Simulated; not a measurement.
# The cost of calculations on B6H2

B6H2 has 8 atoms, and is taken here as neutral and with spin multiplicity 1. A run at the CCSD(T)/def2-TZVPP level (214 basis functions) needed 40 s, on 4 threads of an Arm Neoverse V2, building on an earlier run. Every run below took under a minute.

Neighbour distances: B–B 1.56 to 1.75 Å, B–H 1.19 Å. Single points, run with an electronic-structure code. Settings: no search from other starts; started from an earlier run. Each run used 4 threads of an Arm Neoverse V2.
- PBE-D4 (def2-TZVP, 198 functions; also forces): 1.9 s; energy −149.92312 hartree, HOMO–LUMO gap 1.05 eV, dipole 1.27 D
- revPBE-D4 (def2-TZVP, 198 functions): 1.5 s; energy −150.14854 hartree, HOMO–LUMO gap 1.09 eV
- r²SCAN-D4 (def2-TZVP, 198 functions): 2.7 s; energy −150.06164 hartree, HOMO–LUMO gap 1.40 eV
- PBE0-D4 (def2-TZVP, 198 functions): 2.4 s; energy −149.95061 hartree, HOMO–LUMO gap 2.88 eV
- r²SCANh-D4 (def2-TZVP, 198 functions): 3.0 s; energy −150.05649 hartree, HOMO–LUMO gap 2.06 eV
- CCSD(T) (def2-TZVPP, 214 functions; 6 frozen orbitals): 40 s; energy −149.73282 hartree, correlation energy −0.63225 hartree

No ratio to PBE-D4/def2-TZVP is drawn for the higher levels, since the runs differ in settings.

The CCSD(T)/def2-TZVPP run was launched with `dft run in.yaml --threads 4 --pin off --events-out ev --progress --plain --max-ram 3916MiB`.

Times are wall-clock times, each measured once on a host shared with other jobs, which makes it rough. The program was a development build of December 2026, and later builds may differ in speed. Results belong to these settings; their convergence is not shown here.
